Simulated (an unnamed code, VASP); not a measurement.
# How long does r²SCAN take for MoGe?

The system is a crystal of composition MoGe. A relaxation of cell and atoms at the r²SCAN level (2 atoms, 14×14×14 k mesh) finished in 17 min in VASP, with 1 MPI rank on an AMD EPYC (Zen 5).

Starting cell: 2 atoms, space group Pm-3m, edges of 3.004 Å, angles of 90°, 13.55 Å³ per atom. Relaxation of cell and atoms, computed with VASP 6.6.1. Settings: plane waves to 600 eV with PAW (Ge_d, Mo_sv); a 14×14×14 k mesh; no spin polarisation. r²SCAN took 17 min with 1 MPI rank on an AMD EPYC (Zen 5). Result: relaxed volume 15.00 Å³/atom, no gap.

The time of r²SCAN includes a first step with PBE, which took 26 s.

Starting cell: 2 atoms, edges of 3.103, 3.103 and 3.168 Å, angles of 90°, 15.25 Å³ per atom. Relaxation of cell and atoms, run with the unnamed code. Settings: plane waves to 420 eV with PAW; an 18×18×18 k mesh; no spin polarisation; PBE. Result: relaxed volume 15.28 Å³/atom, no gap.

Each step of the r²SCAN run was launched with `mpirun -np 1 vasp_std > vasp.out`.

Times are wall-clock times, each measured once on a shared host, where other jobs can slow it. Results belong to these settings; their convergence is not shown here.
